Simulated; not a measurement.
How long does CCSD(T) take for CH4SiZn?

CH4SiZn has 7 atoms, and is taken here as neutral and with spin multiplicity 1. A run at the CCSD(T)/def2-TZVPP level (193 basis functions) finished in 36 s, on 2 threads of an Intel Xeon Platinum 8488C (Sapphire Rapids).

Neighbour distances include: Zn–C 1.91 Å, Si–C 1.70 Å, Zn–H 1.54 Å, Si–H 1.48 Å. Single points, computed with an electronic-structure code. Settings: def2-TZVPP (193 functions). Each run used 2 threads of an Intel Xeon Platinum 8488C (Sapphire Rapids).

Method     Energy (hartree)  Correlation energy (hartree)  HOMO–LUMO gap (eV)  Wall time  Notes
PBE-D4     −2108.88223       –                             –                   1.7 s
r²SCAN-D4  −2109.28659       –                             –                   2.9 s
B3LYP-D4   −2109.43858       –                             –                   2.2 s
PBE0-D4    −2108.93042       –                             5.19                2.6 s
ωB97M-V    −2109.20488       –                             –                   6.5 s
CCSD(T)    −2107.69082       −0.81627                      –                   36 s       15 frozen orbitals

With matching settings and hardware, r²SCAN-D4 took about 1.7 times as long as PBE-D4, ωB97M-V about 3.8 times and CCSD(T) about 21 times.

The CCSD(T) run was launched with:
    dft run in.yaml --threads 2 --pin off --events-out ev --progress --plain --max-ram 4352MiB

Each time is the wall time of a single run on a shared host, where other jobs can slow it. The times of the program are those of a development build of December 2026. Unless noted, its times include a search for a lower state from other starts. The results hold for the settings shown, and need not be converged.
